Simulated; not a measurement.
# Timings for CH5AlClNO: PBE and PBE0

CH5AlClNO has 10 atoms, and is taken here as neutral and with spin multiplicity 1. A geometry optimisation at the PBE0-D4/def2-SVP level (103 basis functions) finished in 19 s, on 2 threads of an Intel Xeon Platinum 8488C (Sapphire Rapids). Every run below took under a minute.

Neighbour distances at the start include: Al–Cl 2.09 Å, Al–O 1.80 Å, Al–N 1.74 Å, C–N 1.43 Å. Geometry optimisation, computed with an electronic-structure code. Settings: def2-SVP (103 functions). PBE0-D4 took 19 s on 2 threads of an Intel Xeon Platinum 8488C (Sapphire Rapids). Result: energy −873.07616 hartree, dipole 1.06 D.

Neighbour distances at the start include: Al–Cl 2.19 Å, Al–O 1.70 Å, Al–N 1.76 Å, C–N 1.44 Å. Geometry optimisation, computed with an electronic-structure code. Settings: def2-SVP (103 functions). PBE-D4 took 17 s on 2 threads of an AMD EPYC 7B13 (Zen 3). Result: energy −872.99990 hartree, dipole 0.79 D.

The PBE0-D4 run was launched with `dft run input.yaml --threads 2 --pin off --max-ram 3072MiB --backend cpu --events-out ev --progress --plain --runs-dir out`.

Times are wall-clock times, each measured once on a shared host, where other jobs can slow it. The program was a development build of December 2026, and later builds may differ in speed. Unless noted, its times include a search for a lower state from other starts. The results hold for the settings shown, and need not be converged.
